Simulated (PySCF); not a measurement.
C2H4FGeN at 4 levels of theory: results, times and hardware

C2H4FGeN (SMILES C#[C][GeH]([NH2])[F]) has 9 atoms, and is taken here as neutral and with spin multiplicity 1. An NMR calculation at the B3LYP/pcSseg-2 level (263 basis functions) finished in 27 s in PySCF, on 1 thread of an Arm Neoverse V2.

Neighbour distances include: Ge–F 1.75 Å, Ge–N 1.80 Å, Ge–C 1.89 Å, C–C 1.22 Å. NMR calculations, computed with PySCF 2.14.0 (with in-house routines). Settings: pcSseg-2 (263 functions); density fitting.

Method  Mean C shielding (ppm)  Mean H shielding (ppm)  HOMO–LUMO gap (eV)  Wall time  Hardware
BLYP    84.8                    28.79                   5.29                38 s       1 thread, Arm Neoverse V2
PBE     87.1                    28.60                   5.29                36 s       1 thread, Arm Neoverse V2
B3LYP   86.3                    28.87                   7.20                27 s       1 thread, Arm Neoverse V2
PBE0    89.3                    28.75                   7.69                59 s       1 thread, Arm Neoverse N1

No ratio to PBE is drawn for B3LYP or PBE0, because of different hardware or possibly different loads on the hosts.

Each time is the wall time of a single run on a host shared with other jobs, which makes it rough. The results hold for the settings shown, and need not be converged.
